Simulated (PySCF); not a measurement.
What PBE and PBE0 cost for C2H4BF3S

C2H4BF3S (SMILES FCSCB(F)F) has 11 atoms, and is taken here as neutral and with spin multiplicity 1. An NMR calculation at the PBE0/pcSseg-1 level (146 basis functions) finished in 18 s in PySCF, on 1 thread of an Arm Neoverse N1. Every run below took under a minute.

Neighbour distances include: C–S 1.80 to 1.84 Å, C–F 1.36 Å, B–F 1.32 to 1.33 Å, B–C 1.56 Å. NMR calculations, computed with PySCF 2.14.0 (with in-house routines). Settings: pcSseg-1 (146 functions); density fitting. Hardware for each run: 1 thread of an Arm Neoverse N1.

Method     Mean C shielding (ppm)  Mean H shielding (ppm)  HOMO–LUMO gap (eV)  Wall time
BP86       127.8                   27.57                   4.74                25 s
PBE        128.4                   27.51                   4.71                25 s
CAM-B3LYP  133.2                   27.80                   9.44                25 s
PBE0       135.5                   27.69                   6.96                18 s
WP04       119.9                   28.03                   5.98                19 s

At the same numerical settings on the same kind of machine, PBE0 took about 0.71 times as long as PBE. A ratio under one can come from fewer iterations or a quieter host.

Each time is the wall time of a single run on a host shared with other jobs, which makes it rough. The results hold for the settings shown, and need not be converged.
